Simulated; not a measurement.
# ZnSn12: results and run times by method

ZnSn12 has 13 atoms, and is taken here with a charge of +1 and with spin multiplicity 2. A run at the RPA@PBE/def2-SVP level (343 basis functions) took 9.5 s, on one NVIDIA H100 GPU and 2 threads of an AMD EPYC 7R13 (Zen 3), building on an earlier run. Every run below took under a minute.

Neighbour distances: Sn–Sn 3.02 to 3.30 Å, Zn–Sn 2.79 to 3.06 Å. Single points, computed with an electronic-structure code. Settings: unrestricted; no search from other starts. Each one ran with one NVIDIA H100 GPU and 2 threads of an AMD EPYC 7R13 (Zen 3).

| Method | Basis | Energy (hartree) | Correlation energy (hartree) | Wall time | Notes |
| --- | --- | --- | --- | --- | --- |
| PBE-D4 | def2-SVP (343 functions) | −4350.90500 | – | 4.8 s | core potential; started from an earlier run |
| r²SCAN-D4 | def2-TZVP (648 functions) | −4352.38192 | – | 9.5 s | density fitting; core potential; started from an earlier run |
| HF | STO-3G (342 functions) | −73317.04585 | – | 59 s |  |
| PBE0-D4 | def2-SVP (343 functions) | −4350.97660 | – | 7.0 s | core potential; started from an earlier run |
| MP2 | def2-SVP (343 functions) | −4339.61068 | −1.76400 | 8.0 s | 57 frozen orbitals; core potential; started from an earlier run |
| RPA@PBE | def2-SVP (343 functions) | −4340.08462 | −2.40159 | 9.5 s | 57 frozen orbitals; core potential; started from an earlier run |

No ratio to PBE-D4/def2-SVP is drawn for the higher levels, because of different settings or a start from an earlier run. ⟨S²⟩ of the unrestricted determinant reaches 3.01, against 0.75 for a pure spin state.

The RPA@PBE/def2-SVP run was launched with `dft run in.yaml --threads 2 --pin off --events-out ev --progress --plain --max-ram 22528MiB --backend cuda --devices 0, --max-vram 18GiB`.

Each time is the wall time of a single run on a shared host, where other jobs can slow it. Other jobs may have used the GPU too. The program was a development build of December 2026, and later builds may differ in speed. Results belong to these settings; their convergence is not shown here.
